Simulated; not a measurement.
# What r²SCAN and CCSD(T) cost for C6H9NO

C6H9NO (SMILES C#CC1COC(N)C1) has 17 atoms, and is taken here as neutral and with spin multiplicity 1. A run at the CCSD(T)/def2-SVP level (157 basis functions) took 99 s, on 2 threads of an Arm Neoverse V2.

Neighbour distances include: C–O 1.41 to 1.45 Å, C–N 1.43 Å, C–C 1.22 to 1.54 Å, N–H 1.02 Å. Single points, computed with an electronic-structure code. Each run used 2 threads of an Arm Neoverse V2.

| Method | Basis | Energy (hartree) | Correlation energy (hartree) | HOMO–LUMO gap (eV) | Dipole (D) | Wall time | Notes |
| --- | --- | --- | --- | --- | --- | --- | --- |
| PBE0 | def2-SVPD (235 functions) | −363.28887 | – | 7.83 | 0.41 | 14 s | also forces |
| MP2 | def2-TZVPP (374 functions) | −363.24215 | −1.41851 | – | – | 22 s | 8 frozen orbitals |
| CCSD(T) | def2-SVP (157 functions) | −362.67024 | −1.25717 | – | – | 99 s | 8 frozen orbitals |

No ratio to PBE0/def2-SVPD is drawn for MP2/def2-TZVPP or CCSD(T)/def2-SVP, since the runs differ in settings.

Another geometry was used too. Neighbour distances include: C–O 1.40 to 1.42 Å, C–N 1.46 Å, C–C 1.20 to 1.54 Å, N–H 1.01 Å. Single point, run with an electronic-structure code. Settings: def2-SVP (157 functions); no search from other starts. r²SCAN-D4 took 3.9 s on 2 threads of an Intel Xeon at 2.7 GHz. Result: energy −363.46562 hartree, HOMO–LUMO gap 6.32 eV.

The CCSD(T)/def2-SVP run was launched with `dft run input.yaml --threads 2 --pin off --max-ram 5220MiB --events-out events.jsonl --progress --plain --runs-dir runs`.

Times are wall-clock times, each measured once on a shared host, where other jobs can slow it. The times of the program are those of a development build of December 2026. Unless noted, its times include a search for a lower state from other starts. The results hold for the settings shown, and need not be converged.
